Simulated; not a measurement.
# CHBO2: results and run times by method

CHBO2 has 5 atoms, and is taken here as neutral and with spin multiplicity 1. A run at the CCSD(T)/def2-TZVPP level (138 basis functions) took 10 s, on 2 threads of an AMD EPYC 7B13 (Zen 3).

Neighbour distances: C–O 1.12 Å, B–O 1.20 Å, B–H 1.17 Å. No bond of normal length joins CO and BHO, which come within 3.21 Å. Single points, computed with an electronic-structure code. Hardware for each run: 2 threads of an AMD EPYC 7B13 (Zen 3).

| Method | Basis | Energy (hartree) | Correlation energy (hartree) | HOMO–LUMO gap (eV) | Dipole (D) | Wall time | Notes |
| --- | --- | --- | --- | --- | --- | --- | --- |
| BLYP-D4 | def2-TZVPP (138 functions) | −214.09048 | – | 6.59 | – | 0.85 s |  |
| revPBE-D4 | def2-TZVPP (138 functions) | −214.05694 | – | 6.66 | – | 0.70 s |  |
| B97M-V | def2-TZVPP (138 functions) | −214.07777 | – | 7.36 | – | 2.4 s |  |
| r²SCAN-D4 | def2-TZVPP (138 functions) | −213.99408 | – | 7.24 | 2.51 | 1.6 s | also forces |
| HSE06-D4 | def2-TZVPP (138 functions) | −213.85261 | – | 8.60 | – | 1.2 s |  |
| PBE0-D4 | def2-TZVPP (138 functions) | −213.86298 | – | 9.40 | – | 0.95 s |  |
| r²SCAN0-D4 | def2-TZVPP (138 functions) | −213.95975 | – | 9.81 | – | 1.6 s |  |
| PBE-QIDH | def2-TZVPP (138 functions) | −213.83171 | – | – | – | 1.8 s | 4 frozen orbitals |
| MP2 | def2-QZVPP (258 functions) | −213.73870 | −0.73428 | – | – | 6.0 s | 4 frozen orbitals |
| RPA@PBE | def2-TZVPP (138 functions) | −214.01292 | −1.05762 | – | – | 2.0 s | 4 frozen orbitals |
| CCSD(T) | def2-TZVPP (138 functions) | −213.71573 | −0.72121 | – | – | 10 s | 4 frozen orbitals |

On like hardware and at like settings, PBE-QIDH/def2-TZVPP took about 0.75 times as long as B97M-V/def2-TZVPP, RPA@PBE/def2-TZVPP about 0.81 times and CCSD(T)/def2-TZVPP about 4.2 times. A ratio under one can come from fewer iterations or a quieter host. No ratio to B97M-V/def2-TZVPP is drawn for PBE0-D4/def2-TZVPP or MP2/def2-QZVPP, because of different settings or a very short run.

The CCSD(T)/def2-TZVPP run was launched with `dft run in.yaml --threads 2 --pin off --events-out ev --progress --plain --max-ram 4352MiB`.

Each time is the wall time of a single run on a host shared with other jobs, which makes it rough. The program was a development build of December 2026, and later builds may differ in speed. Unless noted, its times include a search for a lower state from other starts. The results hold for the settings shown, and need not be converged.
